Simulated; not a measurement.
# Timings for Mo2O4: PBE, RPA@PBE and more

Mo2O4 has 6 atoms, and is taken here with a charge of −1 and with spin multiplicity 2. A run at the RPA@PBE/def2-TZVPD level (240 basis functions) finished in 12 s, on 4 threads of an Arm Neoverse V2, building on an earlier run. Every run below took under a minute.

Neighbour distances: Mo–Mo 2.75 Å, Mo–O 1.71 to 2.00 Å. Single points, run with an electronic-structure code. Settings: unrestricted; no search from other starts. Each run used 4 threads of an Arm Neoverse V2.

| Method | Basis | Energy (hartree) | Correlation energy (hartree) | Wall time | Notes |
| --- | --- | --- | --- | --- | --- |
| PBE-D4 | def2-TZVPD (240 functions) | −437.49088 | – | 4.7 s | core potential; started from an earlier run |
| r²SCAN-D4 | def2-TZVPD (240 functions) | −437.64425 | – | 11 s | core potential; started from an earlier run |
| HF | STO-3G (74 functions) | −8167.32763 | – | 3.3 s |  |
| PBE0-D4 | def2-TZVPD (240 functions) | −437.34058 | – | 8.5 s | core potential; started from an earlier run |
| B2PLYP | def2-TZVPD (240 functions) | −437.29990 | – | 11 s | 4 frozen orbitals; core potential; started from an earlier run |
| MP2 | def2-TZVPD (240 functions) | −436.65112 | −1.85788 | 9.0 s | 4 frozen orbitals; core potential; started from an earlier run |
| RPA@PBE | def2-TZVPD (240 functions) | −437.29624 | −2.67109 | 12 s | 4 frozen orbitals; core potential; started from an earlier run |

No ratio to PBE-D4/def2-TZVPD is drawn for the higher levels, because of a start from an earlier run. The highest filled level lies above zero in at least one run, where the extra charge is then held only by the finite basis. ⟨S²⟩ of the unrestricted determinant reaches 3.16, against 0.75 for a pure spin state.

The RPA@PBE/def2-TZVPD run was launched with `dft run in.yaml --threads 4 --pin off --events-out ev --progress --plain --max-ram 4787MiB`.

Times are wall-clock times, each measured once on a host shared with other jobs, which makes it rough. The program was a development build of December 2026, and later builds may differ in speed. Results belong to these settings; their convergence is not shown here.
